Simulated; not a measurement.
# Ge24H10 at 3 levels of theory: results, times and hardware

The system is a slab of composition Ge24H10. A run at the HSE06 level (34 atoms, 2×2×1 k mesh) finished in 11 min, on 16 threads of an Arm Neoverse V1.

Cell: 34 atoms, edges of 8.148, 8.148 and 26.532 Å, angles of 90°. Single points with fields on a grid, computed with an electronic-structure code. Settings: no spin polarisation.
- PBE (plane waves to 420 eV with PAW; 2×2×1 mesh): 14 s on 16 threads of an Arm Neoverse V2; gap 0.38 eV
- r²SCAN (plane waves to 500 eV with PAW; 4×4×1 mesh): 2.1 min on 16 threads of an Arm Neoverse V1; gap 0.57 eV
- HSE06 (plane waves to 420 eV with PAW; 2×2×1 mesh): 11 min on 16 threads of an Arm Neoverse V1; gap 0.92 eV

No ratio to PBE is drawn for r²SCAN or HSE06, since the runs differ in hardware or settings. The gap is 0.54 eV wider with HSE06 than with PBE.

The HSE06 run was launched with `dft run input.yaml --threads 16 --pin off --max-ram 32768MiB --backend cpu --events-out ev --progress --plain --runs-dir out`.

Each time is the wall time of a single run on a host shared with other jobs, which makes it rough. The times of the program are those of a development build of December 2026. Gaps lie between the cell's highest filled and lowest empty level on the k mesh. The results hold for the settings shown, and need not be converged.
